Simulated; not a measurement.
The cost of calculations on ZnCl3

ZnCl3 has 4 atoms, and is taken here as neutral and with spin multiplicity 2. A geometry optimisation at the PBE0-D4/def2-SVP level (85 basis functions) needed 37 s, on 2 threads of an Arm Neoverse V1. Every run below took under five minutes.

Neighbour distances at the start: Zn–Cl 2.10 to 2.20 Å. No bond of normal length joins ZnCl2 and Cl, which come within 3.24 Å. Geometry optimisation, computed with an electronic-structure code. Settings: def2-SVP (85 functions); unrestricted. PBE0-D4 took 37 s on 2 threads of an Arm Neoverse V1. Result: energy −3158.64969 hartree, dipole 1.02 D.

Neighbour distances at the start: Zn–Cl 2.09 to 2.20 Å. No bond of normal length joins ZnCl2 and Cl, which come within 3.24 Å. Geometry optimisation, computed with an electronic-structure code. Settings: def2-SVP (85 functions); unrestricted. r²SCAN-D4 took 2.4 min on 4 threads of an Arm Neoverse V1. Result: energy −3159.28874 hartree, dipole 1.06 D.

The PBE0-D4 run was launched with:
    dft run input.yaml --threads 2 --pin off --max-ram 3072MiB --backend cpu --events-out ev --progress --plain --runs-dir out

Each time is the wall time of a single run on a host shared with other jobs, which makes it rough. The program was a development build of December 2026, and later builds may differ in speed. Unless noted, its times include a search for a lower state from other starts. Results belong to these settings; their convergence is not shown here.
